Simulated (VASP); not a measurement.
# Settings for CdF₂: elastic tensor

CdF₂, Fm-3m (no. 225), 3 atoms in the cell. R2SCAN, elastic tensor by finite differences; PAW potentials Cd, F (PBE set). VASP 6.6.1.

Wanted: bulk modulus within 1.5 %; shear modulus within 3 %.

Geometry: relaxed with this functional.

POSCAR:
```
CdF2
1.0
    0.0000000000      2.7010890332      2.7010890332
    2.7010890332      0.0000000000      2.7010890332
    2.7010890332      2.7010890332      0.0000000000
Cd F
1 2
Direct
    0.0000000000      0.0000000000      0.0000000000
    0.7500000000      0.7500000000      0.7500000000
    0.2500000000      0.2500000000      0.2500000000
```

The series start from Plane-wave cutoff (eV): 600; k mesh: 8x8x8; SCF threshold (eV): 1e-7; Precision mode: Accurate; Displacements: NFREE 2, POTIM 0.015; Projectors in real space: False. Each series keeps the choices made before it, and each single choice may use up half of a tolerance.

On the elastic constants: by a convention, VASP's IBRION = 6 tables leave the cell's pressure out of the nine constants of the upper-left block (C11, C12, …, C33), while the moduli follow from the slopes of stress against strain, which include it. A cell that was relaxed at other settings is under some stress, which a low cutoff or a coarse mesh can make large. So each run's own pressure, from the first "in kB" line of its OUTCAR, was added to those nine before the moduli below were worked out. For the runs in the tables it lies between −9.3 and 0.33 GPa (negative under tension).

## Plane-wave cutoff (eV)

| Plane-wave cutoff (eV) | Bulk modulus (GPa) | Shear modulus (GPa) | Time (s) |
|---|---|---|---|
| 400 | 164.9 | 76.82 | 450 |
| 460 | 132.3 | 48.19 | 412 |
| 520 | 116.3 | 36.54 | 441 |
| 600 | 112.9 | 34.73 | 407 |
| 720 | 116 | 36.52 | 852 |
| 880 (reference) | 115.3 | 35.54 | 1261 |

Chosen: 880; the next looser run is off by more than half of the tolerance, so convergence isn't shown beyond this value.

## k mesh

| k mesh | Bulk modulus (GPa) | Shear modulus (GPa) | Time (s) |
|---|---|---|---|
| 4x4x4 | 115.4 | 35.69 | 367 |
| 6x6x6 | 115.2 | 35.55 | 616 |
| 8x8x8 | 115.3 | 35.54 | 1261 |
| 10x10x10 (reference) | 115.1 | 35.5 | 1786 |
| 12x12x12 | ran out of time | ran out of time | 3026 |

Chosen: 4x4x4, the loosest value from which every tighter one stays within half of the tolerance (runs without a result left aside).

A joint check of all choices isn't shown.

## The input

INCAR:
```
SYSTEM = CdF2
ALGO = Normal ; EDIFF = 1E-7
ENCUT = 880 ; IBRION = 6
ISIF = 3 ; ISMEAR = 0
KPAR = 4 ; LASPH = .TRUE.
LCHARG = .FALSE. ; LMIXTAU = .TRUE.
LREAL = .FALSE. ; LWAVE = .FALSE.
METAGGA = R2SCAN ; NELM = 120
NFREE = 2 ; NSW = 1
POTIM = 0.015 ; PREC = Accurate
SIGMA = 0.02
```

KPOINTS:
```
Automatic mesh
0
Gamma
  4 4 4
  0 0 0
```

Commands:
```
cat potpaw_PBE.64/Cd/POTCAR potpaw_PBE.64/F/POTCAR > POTCAR
mpirun -np 4 vasp_std > vasp.out
```

Limits: the cell was relaxed beforehand at a higher cutoff and on a dense mesh; whether these settings would do for relaxing it wasn't tried.

The chosen input took VASP 6.6.1 367 s on 4 cores (Intel Xeon 6975P-C (Granite Rapids)), a shared host.

## An input that fails: cutoff far too low

It runs to its end, but against the unchanged starting input it is off by 268 % in the bulk modulus, 997 % in the shear modulus.

Changes against the starting input:
```
- ENCUT = 600
+ ENCUT = 240
```
